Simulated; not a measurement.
# What PBE and CCSD(T) cost for C6H19AlOSi

C6H19AlOSi has 28 atoms, and is taken here as neutral and with spin multiplicity 1. A run at the CCSD(T)/def2-TZVPP level took 1.8 min, on one NVIDIA H100 GPU and 4 threads of an AMD EPYC 7R13 (Zen 3). Every run below took under five minutes.

Neighbour distances include: Si–O 1.71 Å, Al–O 2.02 Å, Al–C 1.99 to 2.00 Å, C–C 1.53 Å. Single points, run with an electronic-structure code. Settings: def2-TZVPP. Each run used one NVIDIA H100 GPU and 4 threads of an AMD EPYC 7R13 (Zen 3).

| Method | Energy (hartree) | Dipole (D) | Wall time | Notes |
| --- | --- | --- | --- | --- |
| PBE-D4 | −846.71362 | 3.36 | 7.7 s | also forces |
| r²SCAN-D4 | −847.18205 | 3.45 | 6.7 s | also forces |
| B3LYP-D4 | −847.52391 | 3.52 | 6.9 s | also forces |
| PBE0-D4 | −846.81795 | 3.49 | 7.2 s | also forces |
| ωB97M-V | −847.20314 | 3.54 | 7.0 s | also forces |
| PBE-QIDH | −846.58970 | – | 4.2 s |  |
| MP2 | −845.71478 | – | 4.5 s |  |
| CCSD(T) | −845.88192 | – | 1.8 min |  |

No ratio to PBE-D4 is drawn for the higher levels, because of different settings or a GPU on a shared host.

Each time is the wall time of a single run on a shared host, where other jobs can slow it. Other jobs may have used the GPU too. The times of the program are those of a development build of December 2026. Unless noted, its times include a search for a lower state from other starts. Results belong to these settings; their convergence is not shown here.
